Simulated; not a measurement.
# AlBSiF2: results and run times by method

AlBSiF2 (SMILES B#[Si][Al]([F])[F]) has 5 atoms, and is taken here as neutral and with spin multiplicity 1. A run at the r²SCAN-D4/def2-SVP level (78 basis functions) finished in 8.7 s, on 1 thread of an AMD EPYC (Zen 3). Every run below took under ten seconds.

Neighbour distances: Al–Si 2.41 Å, Al–F 1.67 to 1.68 Å, B–Si 1.83 Å. Single points, run with an electronic-structure code. Hardware for each run: 1 thread of an AMD EPYC (Zen 3).

| Method | Basis | Energy (hartree) | Wall time | Notes |
| --- | --- | --- | --- | --- |
| r²SCAN-D4 | def2-SVP (78 functions) | −755.86929 | 8.7 s | no search from other starts |
| HF | STO-3G (33 functions) | −744.83079 | 2.7 s |  |

No ratio is drawn from the two times, since the runs differ in settings. A busy host probably lengthened the run of HF/STO-3G.

The r²SCAN-D4/def2-SVP run was launched with `dft run input.yaml --threads 1 --pin off --max-ram 2610MiB --events-out events.jsonl --progress --plain --runs-dir runs`.

Times are wall-clock times, each measured once on a shared host, where other jobs can slow it. The program was a development build of December 2026, and later builds may differ in speed. Unless noted, its times include a search for a lower state from other starts. The results hold for the settings shown, and need not be converged.
